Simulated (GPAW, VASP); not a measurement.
# Timings for Hf2B2: PBE and r²SCAN

The system is a slab of composition Hf2B2. A run at the r²SCAN level (4 atoms, 12×12×1 k mesh) finished in 9.7 min in VASP, with 1 MPI rank on an Intel Xeon.

Cell: 4 atoms, edges of 3.412, 3.412 and 24.491 Å, angles of 90°. Single point with forces and stress, run with VASP 6.6.1. Settings: plane waves to 460 eV with PAW (B, Hf_pv); a 12×12×1 k mesh; no spin polarisation. r²SCAN took 9.7 min with 1 MPI rank on an Intel Xeon. Result: no gap, largest force 0.058 eV/Å.

The time of r²SCAN includes a first step with PBE, which took 2.0 min.

Another structure of this composition: 4 atoms, edges of 3.267, 3.267 and 17.310 Å, angles of 90°. Single point with forces, run with GPAW 26.7.0. Settings: plane waves to 600 eV with PAW; an 8×8×1 k mesh; no spin polarisation; PBE. Result: no gap, largest force 0.753 eV/Å.

The forces show that the atoms are well away from equilibrium.

Each step of the r²SCAN run was launched with `mpirun -np 1 vasp_std > vasp.out`.

Each time is the wall time of a single run on a host shared with other jobs, which makes it rough. Results belong to these settings; their convergence is not shown here.
